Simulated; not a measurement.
# The cost of calculations on CHFGa

CHFGa has 4 atoms, and is taken here with a charge of +1 and with spin multiplicity 1. A run at the CCSDT(Q)/cc-pVDZ level (60 basis functions) finished in 4.7 min, on 1 thread of an Arm Neoverse V1. Every run below took under five minutes.

Neighbour distances: Ga–C 2.05 Å, C–F 1.35 Å, C–H 1.10 Å. Single points, computed with an electronic-structure code. Settings: cc-pVDZ (60 functions). Each run used 1 thread of an Arm Neoverse V1.

| Method | Energy (hartree) | Correlation energy (hartree) | Wall time | Notes |
| --- | --- | --- | --- | --- |
| PBE | −2062.55690 | – | 15 s | unrestricted |
| r²SCAN | −2062.90543 | – | 47 s | unrestricted; also forces |
| HF | −2060.75590 | – | 6.5 s | unrestricted |
| B3LYP | −2063.04029 | – | 18 s | unrestricted |
| CAM-B3LYP | −2063.05567 | – | 16 s | unrestricted |
| PBE0 | −2062.58993 | – | 20 s | unrestricted; also forces |
| PBE-QIDH | −2062.13210 | – | 23 s | 16 frozen orbitals; unrestricted |
| MP2 | −2061.08306 | −0.33488 | 1.9 s | 16 frozen orbitals |
| RPA@PBE | −2061.26506 | −0.55814 | 22 s | 16 frozen orbitals; unrestricted |
| MRCISD+Q(8,8) | −2061.12254 | – | 70 s | frozen core |
| CCSD(T) | −2061.12287 | −0.36696 | 35 s | 16 frozen orbitals; unrestricted; also forces |
| CCSDT(Q) | −2061.12549 | −0.36958 | 4.7 min | 16 frozen orbitals; unrestricted |

At the same numerical settings on the same kind of machine, MRCISD+Q(8,8) took about 36 times as long as MP2. No ratio to MP2 is drawn for RPA@PBE, CCSD(T) or CCSDT(Q), since the runs differ in settings. ⟨S²⟩ of the unrestricted determinant reaches 0.68, against 0.00 for a pure spin state. CCSDT(Q) lies 2.62 millihartree below CCSD(T). The T1 diagnostic reaches 0.095, so coupled cluster is less dependable here than usual.

The CCSDT(Q) run was launched with `dft run in.yaml --threads 1 --pin off --events-out ev --progress --plain --max-ram 2393MiB`.

Times are wall-clock times, each measured once on a shared host, where other jobs can slow it. The times of the program are those of a development build of December 2026. Unless noted, its times include a search for a lower state from other starts. Results belong to these settings; their convergence is not shown here.
